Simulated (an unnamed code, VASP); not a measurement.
# MgTiSbP3O12: results and run times by method

The system is a periodic cell of composition MgTiSbP3O12. A run at the r²SCAN level (36 atoms, 3×3×3 k mesh) took 3.4 min in the unnamed code, on 1 thread of an Arm Neoverse V1.

Cell: 36 atoms, space group R3c, edges of 8.390 Å, angles of 64°, 12.62 Å³ per atom. Single points with forces, stress, populations and field gradients, run with the unnamed code. Settings: a 3×3×3 k mesh; no spin polarisation. Hardware for each run: 1 thread of an Arm Neoverse V1.

| Method | Basis | Gap (eV) | Pressure (GPa) | Largest force (eV/Å) | Wall time | Notes |
| --- | --- | --- | --- | --- | --- | --- |
| PBE | PAW, 420 eV | 1.28 | 0.7 | 0.209 | 2.0 min | also fields on a grid |
| r²SCAN | PAW, 500 eV | 1.36 | −5.0 | 0.640 | 3.4 min |  |

No ratio is drawn from the two times, since the runs differ in settings.

The cell is the same as above. Single point with forces, stress and field gradients, run with VASP 6.6.1. Settings: plane waves to 520 eV with PAW (Mg, O, P, Sb, Ti_sv); a 3×3×3 k mesh; no spin polarisation; r²SCAN. Result: gap 1.37 eV, pressure −5.8 GPa, largest force 0.730 eV/Å.

The forces show that the atoms are well away from equilibrium.

The r²SCAN (unnamed code) run was launched with `dft run input.yaml --threads 1 --pin off --max-ram 2560MiB --backend cpu --events-out ev --progress --plain --runs-dir out`.

Times are wall-clock times, each measured once on a host shared with other jobs, which makes it rough. The times of the unnamed code are those of a development build of December 2026. Gaps are read on the k mesh, which can miss the band edges. The results hold for the settings shown, and need not be converged.
